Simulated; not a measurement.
How long does r²SCAN take for C3H3LiSi?

C3H3LiSi (SMILES [Li][SiH]=CC#C) has 8 atoms, and is taken here as neutral and with spin multiplicity 1. A run at the r²SCAN-D4/def2-SVP level (84 basis functions) needed 1.2 s, on 2 threads of an Arm Neoverse V2. Every run below took under ten seconds.

Neighbour distances include: Si–C 1.80 Å, Li–Si 2.41 Å, C–C 1.21 to 1.39 Å, Si–H 1.48 Å. Single points, computed with an electronic-structure code. Each run used 2 threads of an Arm Neoverse V2.

Method     Basis                    Energy (hartree)  Wall time  Notes
r²SCAN-D4  def2-SVP (84 functions)  −412.72834        1.2 s      no search from other starts
HF         STO-3G (32 functions)    −406.71657        0.10 s

No cost ratio is given, since the runs differ in settings.

The r²SCAN-D4/def2-SVP run was launched with:
    dft run input.yaml --threads 2 --pin off --max-ram 4350MiB --events-out events.jsonl --progress --plain --runs-dir runs

Each time is the wall time of a single run on a shared host, where other jobs can slow it. The times of the program are those of a development build of December 2026. Unless noted, its times include a search for a lower state from other starts. Results belong to these settings; their convergence is not shown here.
